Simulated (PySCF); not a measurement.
# The cost of calculations on C5H15PSi

C5H15PSi (SMILES CC(C)P(C)C[SiH3]) has 22 atoms, and is taken here as neutral and with spin multiplicity 1. An NMR calculation at the PBE0/pcSseg-1 level (208 basis functions) needed 43 s in PySCF, on 1 thread of an Intel Xeon Platinum 8488C (Sapphire Rapids). Every run below took under a minute.

Neighbour distances include: C–P 1.85 to 1.88 Å, Si–C 1.89 Å, C–C 1.52 to 1.53 Å, Si–H 1.49 to 1.50 Å. NMR calculations, run with PySCF 2.14.0 (with in-house routines). Settings: pcSseg-1 (208 functions); density fitting. Each one ran with 1 thread of an Intel Xeon Platinum 8488C (Sapphire Rapids).
- PBE: 55 s; mean C shielding 158.0 ppm, mean H shielding 29.62 ppm, HOMO–LUMO gap 5.29 eV
- PBE0 (continuum solvent, water): 43 s; mean C shielding 164.9 ppm, mean H shielding 29.66 ppm, HOMO–LUMO gap 7.40 eV

No ratio is drawn from the two times, since the runs differ in settings.

Times are wall-clock times, each measured once on a shared host, where other jobs can slow it. Results belong to these settings; their convergence is not shown here.
